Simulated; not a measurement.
# Timings for SiN2HF3: r²SCAN and PBE0

SiN2HF3 (SMILES N=N[Si](F)(F)F) has 7 atoms, and is taken here as neutral and with spin multiplicity 3, which need not be its ground state. A run at the PBE0/def2-TZVPD level (246 basis functions) needed 14 s, on 1 thread of an Intel Xeon 6975P-C (Granite Rapids).

Neighbour distances: Si–F 1.59 Å, Si–N 1.77 Å, N–N 1.24 Å, N–H 1.04 Å. Single point, computed with an electronic-structure code. Settings: def2-TZVPD (246 functions); unrestricted. PBE0 took 14 s on 1 thread of an Intel Xeon 6975P-C (Granite Rapids). Result: energy −698.90405 hartree.

Another geometry was used too. Neighbour distances: Si–F 1.58 to 1.59 Å, Si–N 1.71 Å, N–N 1.22 Å, N–H 1.04 Å. Single point, computed with an electronic-structure code. Settings: def2-SVP (93 functions); unrestricted; no search from other starts. r²SCAN-D4 took 3.3 s on 1 thread of an Intel Xeon 6975P-C (Granite Rapids). Result: energy −698.60271 hartree.

The PBE0/def2-TZVPD run was launched with `dft run input.yaml --threads 1 --pin off --max-ram 2610MiB --events-out events.jsonl --progress --plain --runs-dir runs`.

Times are wall-clock times, each measured once on a host shared with other jobs, which makes it rough. The times of the program are those of a development build of December 2026. Unless noted, its times include a search for a lower state from other starts. Results belong to these settings; their convergence is not shown here.
